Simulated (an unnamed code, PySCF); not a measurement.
# C3H6BFO: results and run times by method

C3H6BFO (SMILES COC=CBF) has 12 atoms, and is taken here as neutral and with spin multiplicity 1. A run at the CCSD(T)/def2-SVP level (114 basis functions) took 14 s in the unnamed code, on 2 threads of an Intel Xeon at 2.7 GHz.

Neighbour distances include: C–O 1.34 to 1.42 Å, B–F 1.34 Å, C–C 1.37 Å, B–C 1.53 Å. Single points, run with the unnamed code. Hardware for each run: 2 threads of an Intel Xeon at 2.7 GHz.
- MP2 (def2-TZVPP, 270 functions; 6 frozen orbitals): 8.4 s; energy −317.31993 hartree, correlation energy −1.07352 hartree
- CCSD(T) (def2-SVP, 114 functions; 6 frozen orbitals): 14 s; energy −316.80020 hartree, correlation energy −0.92739 hartree

No ratio is drawn from the two times, since the runs differ in settings.

Another geometry was used too. Neighbour distances include: C–O 1.34 to 1.41 Å, B–F 1.33 Å, C–C 1.34 Å, B–C 1.53 Å. NMR calculation with field gradients, run with PySCF 2.14.0 (with in-house routines). Settings: pcSseg-1 (132 functions); density fitting; PBE0. Result: mean C shielding 71.5 ppm, mean H shielding 26.77 ppm, HOMO–LUMO gap 6.01 eV.

Neighbour distances include: C–O 1.34 to 1.41 Å, B–F 1.33 Å, C–C 1.34 Å, B–C 1.53 Å. Single point, computed with the unnamed code. Settings: def2-SVP (114 functions); no search from other starts. r²SCAN-D4 took 1.5 s on 2 threads of an Intel Xeon at 2.7 GHz. Result: energy −317.46344 hartree.

The CCSD(T)/def2-SVP run was launched with `dft run input.yaml --threads 2 --pin off --max-ram 4350MiB --events-out events.jsonl --progress --plain --runs-dir runs`.

Each time is the wall time of a single run on a host shared with other jobs, which makes it rough. The times of the unnamed code are those of a development build of December 2026. Unless noted, its times include a search for a lower state from other starts. The results hold for the settings shown, and need not be converged.
